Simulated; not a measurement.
# SnH3S: results and run times by method

SnH3S (SMILES [S-][SnH3]) has 5 atoms, and is taken here with a charge of −1 and with spin multiplicity 1. A run at the CCSD(T)/def2-TZVPPD level (158 basis functions) needed 21 s, on 2 threads of an Intel Xeon Platinum 8375C (Ice Lake). Every run below took under a minute.

Neighbour distances: Sn–S 2.30 Å, Sn–H 1.75 Å. Single points, run with an electronic-structure code. Settings: def2-TZVPPD (158 functions); core potential. Hardware for each run: 2 threads of an Intel Xeon Platinum 8375C (Ice Lake).

| Method | Energy (hartree) | Correlation energy (hartree) | HOMO–LUMO gap (eV) | Wall time | Notes |
| --- | --- | --- | --- | --- | --- |
| PBE-D4 | −614.18789 | – | – | 1.4 s |  |
| r²SCAN-D4 | −614.41856 | – | – | 2.2 s |  |
| B3LYP-D4 | −614.47014 | – | – | 2.2 s |  |
| PBE0-D4 | −614.23220 | – | 4.68 | 2.3 s |  |
| ωB97M-V | −614.28436 | – | – | 5.0 s |  |
| CCSD(T) | −613.25024 | −0.56925 | – | 21 s | 9 frozen orbitals |

On like hardware and at like settings, r²SCAN-D4 took about 1.6 times as long as PBE-D4, ωB97M-V about 3.7 times and CCSD(T) about 15 times.

The CCSD(T) run was launched with `dft run in.yaml --threads 2 --pin off --events-out ev --progress --plain --max-ram 4352MiB`.

Times are wall-clock times, each measured once on a shared host, where other jobs can slow it. The times of the program are those of a development build of December 2026. Unless noted, its times include a search for a lower state from other starts. Results belong to these settings; their convergence is not shown here.
